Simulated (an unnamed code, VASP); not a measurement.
How long does HSE06 take for Na4Ca4Se4Cl4?

The system is an interface cell of composition Na4Ca4Se4Cl4. A run at the HSE06 level (16 atoms, 6×6×1 k mesh) needed 2.3 min in the unnamed code, on 4 threads of an Arm Neoverse V2.

Cell: 16 atoms, edges of 4.028, 4.028 and 23.385 Å, angles of 90°. Single points with fields on a grid, run with the unnamed code. Settings: a 6×6×1 k mesh; no spin polarisation. Each one ran with 4 threads of an Arm Neoverse V2.

Method  Basis                         Gap (eV)  Largest force (eV/Å)  Wall time  Notes
r²SCAN  PAW (an earlier set), 500 eV  2.54      0.020                 19 s       also forces
HSE06   PAW (an earlier set), 420 eV  3.04      –                     2.3 min

No ratio is drawn from the two times, since the runs differ in settings.

The cell is the same as above. Single points with forces and stress, computed with VASP 6.6.1. Settings: a 6×6×1 k mesh; no spin polarisation.

Method  Basis                               Gap (eV)  Largest force (eV/Å)  Notes
PBE     PAW (Ca_sv, Cl, Na_pv, Se), 400 eV  2.07      0.012
r²SCAN  PAW (Ca_sv, Cl, Na_pv, Se), 440 eV  2.54      0.032                 also fields on a grid

The HSE06 run was launched with:
    dft run input.yaml --threads 4 --pin off --max-ram 11264MiB --backend cpu --events-out ev --progress --plain --runs-dir out

Times are wall-clock times, each measured once on a host shared with other jobs, which makes it rough. The times of the unnamed code are those of a development build of December 2026. Gaps lie between the cell's highest filled and lowest empty level on the k mesh. The results hold for the settings shown, and need not be converged.
